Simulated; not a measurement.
# Timings for C3H5O: PBE, CCSD(T) and more

C3H5O (SMILES [CH+]1COC1) has 9 atoms, and is taken here with a charge of +1 and with spin multiplicity 1. A run at the CCSD(T)/def2-TZVPP level (194 basis functions) took 73 s, on 2 threads of an Intel Xeon Platinum 8259CL (Cascade Lake).

Neighbour distances: C–O 1.42 Å, C–C 1.44 Å, C–H 1.09 to 1.11 Å. Single points, run with an electronic-structure code. Settings: def2-TZVPP (194 functions). Hardware for each run: 2 threads of an Intel Xeon Platinum 8259CL (Cascade Lake).
- PBE-D4: 9.8 s; energy −191.99036 hartree
- r²SCAN-D4: 5.5 s; energy −192.10822 hartree
- B3LYP-D4: 4.3 s; energy −192.22425 hartree
- PBE0-D4: 4.3 s; energy −191.99599 hartree, HOMO–LUMO gap 4.19 eV
- ωB97M-V: 11 s; energy −192.13423 hartree
- CCSD(T) (4 frozen orbitals): 73 s; energy −191.81843 hartree, correlation energy −0.75322 hartree

At the same numerical settings on the same kind of machine, ωB97M-V took about 2.0 times as long as r²SCAN-D4, and CCSD(T) about 13 times.

The CCSD(T) run was launched with `dft run in.yaml --threads 2 --pin off --events-out ev --progress --plain --max-ram 4352MiB`.

Times are wall-clock times, each measured once on a shared host, where other jobs can slow it. The times of the program are those of a development build of December 2026. Unless noted, its times include a search for a lower state from other starts. Results belong to these settings; their convergence is not shown here.
